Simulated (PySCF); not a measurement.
# The cost of calculations on C11H10O3

C11H10O3 (SMILES COc1ccc2c(C)cc(=O)oc2c1) has 24 atoms, and is taken here as neutral and with spin multiplicity 1. An NMR calculation at the PBE0/pcSseg-1 level (288 basis functions) finished in 1.9 min in PySCF, on 1 thread of an Arm Neoverse V1. Every run below took under five minutes.

Neighbour distances: C–O 1.20 to 1.40 Å, C–C 1.36 to 1.49 Å, C–H 1.09 to 1.10 Å. NMR calculations, computed with PySCF 2.14.0 (with in-house routines). Settings: pcSseg-1 (288 functions); density fitting. Each run used 1 thread of an Arm Neoverse V1.
- KT2: 2.2 min; mean C shielding 73.0 ppm, mean H shielding 26.82 ppm, HOMO–LUMO gap 3.14 eV
- PBE0 (also field gradients and a triplet excitation): 1.9 min; mean C shielding 66.1 ppm, mean H shielding 26.76 ppm, HOMO–LUMO gap 4.83 eV

No ratio is drawn from the two times, since the runs differ in settings.

Each time is the wall time of a single run on a host shared with other jobs, which makes it rough. The results hold for the settings shown, and need not be converged.
